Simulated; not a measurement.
# How long does CCSD(T) take for C2H6OSeSi?

C2H6OSeSi has 11 atoms, and is taken here as neutral and with spin multiplicity 1. A run at the CCSD(T)/def2-TZVPP level (267 basis functions) took 84 s, on 4 threads of an Arm Neoverse V2.

Neighbour distances include: Si–Se 2.66 Å, C–Se 1.98 Å, Si–O 1.64 Å, Si–C 1.87 Å. Single points, run with an electronic-structure code. Each one ran with 4 threads of an Arm Neoverse V2.

| Method | Basis | Energy (hartree) | Correlation energy (hartree) | HOMO–LUMO gap (eV) | Dipole (D) | Wall time | Notes |
| --- | --- | --- | --- | --- | --- | --- | --- |
| PBE-D4 | def2-TZVPP (267 functions) | −2845.53013 | – | 4.06 | 1.79 | 2.8 s | also forces |
| r²SCAN-D4 | def2-TZVPP (267 functions) | −2846.10089 | – | 4.52 | 1.88 | 6.0 s | also forces |
| B3LYP-D4 | def2-TZVPP (267 functions) | −2846.29371 | – | 5.63 | 1.80 | 6.0 s | also forces |
| PBE0-D4 | def2-TZVPP (267 functions) | −2845.64724 | – | 6.09 | – | 3.7 s |  |
| ωB97X-V | def2-TZVPP (267 functions) | −2845.90633 | – | 10.44 | – | 9.5 s |  |
| B2PLYP | def2-TZVPP (267 functions) | −2845.59844 | – | – | – | 7.0 s | 17 frozen orbitals |
| MP2 | def2-QZVPP (510 functions) | −2844.38425 | −1.32821 | – | – | 28 s | 17 frozen orbitals |
| CCSD(T) | def2-TZVPP (267 functions) | −2844.04067 | −1.04834 | – | – | 84 s | 17 frozen orbitals |

At the same numerical settings on the same kind of machine, r²SCAN-D4/def2-TZVPP took about 2.2 times as long as PBE-D4/def2-TZVPP, and B3LYP-D4/def2-TZVPP about 2.2 times. No ratio to PBE-D4/def2-TZVPP is drawn for the other higher levels, since the runs differ in settings.

The CCSD(T)/def2-TZVPP run was launched with `dft run in.yaml --threads 4 --pin off --events-out ev --progress --plain --max-ram 10444MiB`.

Each time is the wall time of a single run on a host shared with other jobs, which makes it rough. The times of the program are those of a development build of December 2026. Unless noted, its times include a search for a lower state from other starts. The results hold for the settings shown, and need not be converged.
